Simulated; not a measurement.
# What PBE and HSE06 cost for Mo24PS47

The system is a supercell of composition Mo24PS47 with a charge of −1 per cell. A run at the HSE06 level (72 atoms, 1×1×1 shifted k mesh) took 16 s, on one NVIDIA H100 GPU and 4 threads of an AMD EPYC 7R13 (Zen 3), building on an earlier run. Every run below took under a minute.

Cell: 72 atoms, edges of 10.816, 10.816 and 12.083 Å, angles of 90°, 90° and 120°, 17.00 Å³ per atom. Single points with forces, computed with an electronic-structure code. Settings: no spin polarisation. Hardware for each run: one NVIDIA H100 GPU and 4 threads of an AMD EPYC 7R13 (Zen 3).
- PBE (plane waves to 420 eV with PAW (an earlier set); 2×2×2 shifted mesh; started from an earlier run; also populations and analysis of states): 7.2 s; gap 1.09 eV, largest force 0.054 eV/Å
- r²SCAN (plane waves to 500 eV with PAW (an earlier set); 1×1×1 shifted mesh): 3.7 s; gap 1.70 eV, largest force 0.315 eV/Å
- HSE06 (plane waves to 420 eV with PAW (an earlier set); 1×1×1 shifted mesh; started from an earlier run; also populations and analysis of states): 16 s; gap 2.18 eV, largest force 0.572 eV/Å

No ratio to PBE is drawn for r²SCAN or HSE06, since the runs differ in settings.

Each time is the wall time of a single run on a host shared with other jobs, which makes it rough. Other jobs may have used the GPU too. The program was a development build of December 2026, and later builds may differ in speed. Gaps lie between the cell's highest filled and lowest empty level on the k mesh. Results belong to these settings; their convergence is not shown here.
